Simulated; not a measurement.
# Y3AlAs4 at 2 levels of theory: results, times and hardware

The system is a crystal of composition Y3AlAs4. A run at the r²SCAN level (8 atoms, 4×4×4 k mesh) took 12 s, on 2 threads of an Arm Neoverse V1. Every run below took under a minute.

Cell: 8 atoms, space group Pm-3m, edges of 5.747 Å, angles of 90°, 23.73 Å³ per atom. Single points with forces, stress and bands on a path, run with an electronic-structure code. Settings: a 4×4×4 k mesh; no spin polarisation. Each run used 2 threads of an Arm Neoverse V1.

| Method | Basis | Gap (eV) | Pressure (GPa) | Wall time |
| --- | --- | --- | --- | --- |
| PBE | PAW, 420 eV | none | 0.3 | 5.3 s |
| r²SCAN | PAW, 500 eV | none | 0.0 | 12 s |

No ratio is drawn from the two times, since the runs differ in settings.

The r²SCAN run was launched with `dft run input.yaml --threads 2 --pin off --max-ram 3686MiB --backend cpu --events-out ev --progress --plain --runs-dir out`.

Times are wall-clock times, each measured once on a shared host, where other jobs can slow it. The program was a development build of December 2026, and later builds may differ in speed. The results hold for the settings shown, and need not be converged.
